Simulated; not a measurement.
# How long does CCSD(T) take for C2H2AlLiO?

C2H2AlLiO (SMILES [Li][C]#[C][AlH][OH]) has 7 atoms, and is taken here as neutral and with spin multiplicity 1. A run at the CCSD(T)/def2-TZVP level (156 basis functions) finished in 35 s, on 2 threads of an Intel Xeon at 2.5 GHz (Skylake/Cascade Lake). Every run below took under a minute.

Neighbour distances include: Al–O 1.71 Å, Al–C 1.89 Å, C–C 1.24 Å, Li–C 1.90 Å. Single points, computed with an electronic-structure code. Each one ran with 2 threads of an Intel Xeon at 2.5 GHz (Skylake/Cascade Lake).
- PBE0 (def2-TZVPD, 192 functions; also forces): 9.9 s; energy −402.35249 hartree, HOMO–LUMO gap 5.25 eV, dipole 8.86 D
- CCSD(T) (def2-TZVP, 156 functions; 8 frozen orbitals): 35 s; energy −401.91460 hartree, correlation energy −0.69334 hartree

No cost ratio is given, since the runs differ in settings.

Another geometry was used too. Neighbour distances include: Al–O 1.65 Å, Al–C 1.93 Å, C–C 1.23 Å, Li–C 1.85 Å. Single point, run with an electronic-structure code. Settings: def2-SVP (79 functions); no search from other starts. r²SCAN-D4 took 2.1 s on 2 threads of an Intel Xeon at 2.5 GHz (Skylake/Cascade Lake). Result: energy −402.26608 hartree, HOMO–LUMO gap 4.56 eV.

The CCSD(T)/def2-TZVP run was launched with `dft run input.yaml --threads 2 --pin off --max-ram 4350MiB --events-out events.jsonl --progress --plain --runs-dir runs`.

Times are wall-clock times, each measured once on a host shared with other jobs, which makes it rough. The times of the program are those of a development build of December 2026. Unless noted, its times include a search for a lower state from other starts. The results hold for the settings shown, and need not be converged.
